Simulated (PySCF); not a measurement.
# How long does PBE0 take for C5H4O2S?

C5H4O2S (SMILES O=COc1ccsc1) has 12 atoms, and is taken here as neutral and with spin multiplicity 1. An NMR calculation at the PBE0/pcSseg-1 level (163 basis functions) needed 19 s in PySCF, on 1 thread of an Arm Neoverse V2.

Neighbour distances: C–S 1.71 to 1.72 Å, C–O 1.19 to 1.38 Å, C–C 1.36 to 1.42 Å, C–H 1.07 to 1.10 Å. NMR calculations, computed with PySCF 2.14.0 (with in-house routines). Settings: density fitting. Each run used 1 thread of an Arm Neoverse V2.

| Method | Basis | Mean C shielding (ppm) | Mean H shielding (ppm) | HOMO–LUMO gap (eV) | Wall time | Notes |
| --- | --- | --- | --- | --- | --- | --- |
| PW91 | 6-311G** (176 functions) | 51.5 | 24.33 | 4.27 | 25 s |  |
| PBE0 | pcSseg-1 (163 functions) | 48.1 | 23.97 | 6.22 | 19 s | also field gradients and fields on a grid |

No cost ratio is given, since the runs differ in settings.

Times are wall-clock times, each measured once on a host shared with other jobs, which makes it rough. The results hold for the settings shown, and need not be converged.
